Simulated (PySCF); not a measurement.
# C2H5F2O at 2 levels of theory: results, times and hardware

C2H5F2O (SMILES [OH2+]CC(F)F) has 10 atoms, and is taken here with a charge of +1 and with spin multiplicity 1. An NMR calculation at the PBE0/pcSseg-1 level (110 basis functions) finished in 5.8 s in PySCF, on 1 thread of an Arm Neoverse V1. Every run below took under ten seconds.

Neighbour distances include: C–F 1.34 to 1.35 Å, C–O 1.49 Å, C–C 1.51 Å, O–H 0.98 Å. NMR calculation, computed with PySCF 2.14.0 (with in-house routines). Settings: pcSseg-1 (110 functions); density fitting. PBE0 took 5.8 s on 1 thread of an Arm Neoverse V1. Result: mean C shielding 86.1 ppm, mean H shielding 25.20 ppm, HOMO–LUMO gap 9.61 eV.

The geometry is the same as above. Single point, run with PySCF 2.14.0 (with in-house routines). Settings: def2-TZVP (185 functions); density fitting. ωB97X-D3(BJ) took 8.0 s on 1 thread of an Arm Neoverse V1. Result: energy −354.03065 hartree, HOMO–LUMO gap 14.23 eV.

Times are wall-clock times, each measured once on a host shared with other jobs, which makes it rough. Results belong to these settings; their convergence is not shown here.
